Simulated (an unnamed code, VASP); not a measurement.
# Ge9Si3 at 3 levels of theory: results, times and hardware

The system is an interface cell of composition Ge9Si3. A run at the HSE06 level (12 atoms, 4×4×1 k mesh) finished in 36 s in the unnamed code, on 7 threads of an Arm Neoverse V2.

Cell: 12 atoms, edges of 3.842, 3.842 and 17.189 Å, angles of 90°. Single points with forces, populations and analysis of states, run with the unnamed code. Settings: a 4×4×1 k mesh; no spin polarisation. Each one ran with 7 threads of an Arm Neoverse V2.

| Method | Basis | Gap (eV) | Largest force (eV/Å) | Wall time |
| --- | --- | --- | --- | --- |
| r²SCAN | PAW, 500 eV | 0.39 | 0.029 | 3.9 s |
| HSE06 | PAW, 420 eV | 0.73 | 0.010 | 36 s |

No cost ratio is given, since the runs differ in settings.

The cell is the same as above. Single points with forces and stress, computed with VASP 6.6.1. Settings: no spin polarisation. Hardware for each run: 1 MPI rank on an Intel Xeon.

| Method | Basis | k mesh | Gap (eV) | Largest force (eV/Å) |
| --- | --- | --- | --- | --- |
| PBEsol | PAW (Ge_d, Si), 410 eV | 6×6×1 | 0.11 | 0.012 |
| r²SCAN | PAW (Ge_d, Si), 450 eV | 4×4×1 | 0.39 | 0.012 |

The HSE06 run was launched with `dft run in.yaml --threads 7 --pin off --max-ram 13300MiB --runs-dir r --events-out ev --progress --plain`.

Each time is the wall time of a single run on a host shared with other jobs, which makes it rough. The times of the unnamed code are those of a development build of December 2026. Gaps lie between the cell's highest filled and lowest empty level on the k mesh. The results hold for the settings shown, and need not be converged.
